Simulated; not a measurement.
# Timings for C2H3N: PBE, CCSD(T) and more

C2H3N has 6 atoms, and is taken here with a charge of +1 and with spin multiplicity 2. A run at the CCSD(T)/def2-TZVPP level (135 basis functions) took 16 s, on 4 threads of an Arm Neoverse V2.

Neighbour distances: C–N 1.22 Å, C–C 1.31 Å, N–H 1.02 Å, C–H 1.08 Å. Single points, run with an electronic-structure code. Settings: unrestricted. Hardware for each run: 4 threads of an Arm Neoverse V2.

| Method | Basis | Energy (hartree) | Correlation energy (hartree) | Wall time | Notes |
| --- | --- | --- | --- | --- | --- |
| PBE-D4 | def2-TZVPP (135 functions) | −132.26166 | – | 0.85 s |  |
| r²SCAN-D4 | def2-TZVPP (135 functions) | −132.34932 | – | 1.8 s |  |
| B3LYP-D4 | def2-TZVPP (135 functions) | −132.43081 | – | 1.0 s |  |
| PBE0-D4 | def2-TZVPP (135 functions) | −132.26322 | – | 1.1 s |  |
| ωB97M-V | def2-TZVPP (135 functions) | −132.36592 | – | 3.2 s |  |
| B2PLYP | def2-TZVPP (135 functions) | −132.31234 | – | 1.6 s | 3 frozen orbitals |
| MP2 | def2-QZVPP (261 functions) | −132.12468 | −0.49390 | 7.0 s | 3 frozen orbitals |
| CCSD(T) | def2-TZVPP (135 functions) | −132.14028 | −0.51504 | 16 s | 3 frozen orbitals |

No ratio to PBE-D4/def2-TZVPP is drawn for the higher levels, because of different settings or searches for a lower state. ⟨S²⟩ of the unrestricted determinant reaches 0.91, against 0.75 for a pure spin state.

The CCSD(T)/def2-TZVPP run was launched with `dft run in.yaml --threads 4 --pin off --events-out ev --progress --plain --max-ram 10444MiB`.

Times are wall-clock times, each measured once on a host shared with other jobs, which makes it rough. The program was a development build of December 2026, and later builds may differ in speed. Unless noted, its times include a search for a lower state from other starts. Results belong to these settings; their convergence is not shown here.
